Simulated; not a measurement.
# C3H9ClS3Ti at 2 levels of theory: results, times and hardware

C3H9ClS3Ti has 17 atoms, and is taken here with a charge of −1 and with spin multiplicity 2. A run at the HSE06/aug-cc-pVDZ level (317 basis functions) finished in 18 s, on one NVIDIA H100 GPU and 4 threads of an AMD EPYC 7R13 (Zen 3). Every run below took under five minutes.

Neighbour distances: Ti–Cl 2.20 Å, Ti–S 2.25 to 2.27 Å, C–S 1.82 Å, C–H 1.09 Å. Single point with forces, run with an electronic-structure code. Settings: aug-cc-pVDZ (317 functions); unrestricted. HSE06 took 18 s on one NVIDIA H100 GPU and 4 threads of an AMD EPYC 7R13 (Zen 3). Result: energy −2623.31108 hartree.

Another geometry was used too. Neighbour distances: Ti–Cl 2.24 Å, Ti–S 2.15 to 2.32 Å, C–S 1.76 to 1.89 Å, C–H 1.02 to 1.16 Å. The geometry need not be a minimum. Single point with forces, run with an electronic-structure code. Settings: cc-pVDZ (202 functions); unrestricted. B97M-V took 59 s on 4 threads of an AMD EPYC 7R13 (Zen 3). Result: energy −2623.61222 hartree.

The HSE06/aug-cc-pVDZ run was launched with `dft run in.yaml --threads 4 --pin off --events-out ev --progress --plain --max-ram 66560MiB --backend cuda --devices 0, --max-vram 37GiB`.

Times are wall-clock times, each measured once on a host shared with other jobs, which makes it rough. Other jobs may have used the GPU too. The program was a development build of December 2026, and later builds may differ in speed. Unless noted, its times include a search for a lower state from other starts. The results hold for the settings shown, and need not be converged.
